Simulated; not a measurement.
# In13Sn10Sb13: results and run times by method

The system is an interface cell of composition In13Sn10Sb13. A run at the HSE06 level (36 atoms, 4×3×1 k mesh) finished in 3.5 min, on one NVIDIA H100 GPU and 11 threads of an AMD EPYC 7R13 (Zen 3). Every run below took under five minutes.

Cell: 36 atoms, edges of 4.624, 6.540 and 41.490 Å, angles of 90°. Single points with forces, populations and analysis of states, run with an electronic-structure code. Settings: a 4×3×1 k mesh; no spin polarisation. Hardware for each run: one NVIDIA H100 GPU and 11 threads of an AMD EPYC 7R13 (Zen 3).

| Method | Basis | Gap (eV) | Largest force (eV/Å) | Wall time | Notes |
| --- | --- | --- | --- | --- | --- |
| r²SCAN | PAW, 500 eV | 0.04 | 0.041 | 41 s | also fields on a grid |
| HSE06 | PAW, 420 eV | none | 0.059 | 3.5 min |  |

No ratio is drawn from the two times, since the runs differ in settings.

The HSE06 run was launched with `dft run in.yaml --threads 11 --pin off --max-ram 161500MiB --runs-dir r --events-out ev --progress --plain --backend cuda --devices 0, --max-vram 75GiB`.

Each time is the wall time of a single run on a host shared with other jobs, which makes it rough. Other jobs may have used the GPU too. The program was a development build of December 2026, and later builds may differ in speed. Gaps lie between the cell's highest filled and lowest empty level on the k mesh. The results hold for the settings shown, and need not be converged.
